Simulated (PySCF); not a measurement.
TbH12O6: results and run times by method

TbH12O6 has 19 atoms, and is taken here with a charge of +4 and with spin multiplicity 1. A run at the CAM-B3LYP level (174 basis functions) finished in 16 s in PySCF, on 4 threads of an Arm Neoverse V2, building on an earlier run. Every run below took under a minute.

Neighbour distances: Tb–O 2.23 Å, O–H 0.99 Å. Single points with forces, run with PySCF 2.14.0. Settings: Tb lcecp-2-SVP with ECP53, O def2-SVP, H def2-SVP (174 functions); density fitting; 7 f electrons in the core, outside the multiplicity; started from an earlier run. Each one ran with 4 threads of an Arm Neoverse V2.

Method     Energy (hartree)  HOMO–LUMO gap (eV)  Wall time
r²SCAN     −499.77461        5.71                19 s
CAM-B3LYP  −499.79206        10.43               16 s

No ratio is drawn from the two times, because of a start from an earlier run.

The CAM-B3LYP run was launched with:
    OMP_NUM_THREADS=4 python run.py

Each time is the wall time of a single run on a shared host, where other jobs can slow it. Results belong to these settings; their convergence is not shown here.
